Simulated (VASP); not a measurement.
# How long does r²SCAN take for AcAl?

The system is a crystal of composition AcAl. A run at the r²SCAN level (2 atoms, 8×8×8 k mesh) finished in 2.3 min in VASP, with 1 MPI rank on an Intel Xeon. Every run below took under five minutes.

Cell: 2 atoms, space group Pm-3m, edges of 3.981 Å, angles of 90°, 31.56 Å³ per atom. Single points, run with VASP 6.6.1. Settings: no spin polarisation. Hardware for each run: 1 MPI rank on an Intel Xeon.
- PBE (plane waves to 500 eV with PAW (Ac, Al); 6×6×6 mesh): 12 s; no gap, pressure −0.5 GPa
- r²SCAN (plane waves to 800 eV with PAW (Ac, Al); 8×8×8 mesh; also fields on a grid): 2.3 min; no gap, pressure −0.3 GPa

No ratio is drawn from the two times, since the runs differ in settings. The time of r²SCAN includes a first step with PBE, which took 33 s.

Each step of the r²SCAN run was launched with `mpirun -np 1 vasp_std > vasp.out`.

Each time is the wall time of a single run on a host shared with other jobs, which makes it rough. Results belong to these settings; their convergence is not shown here.
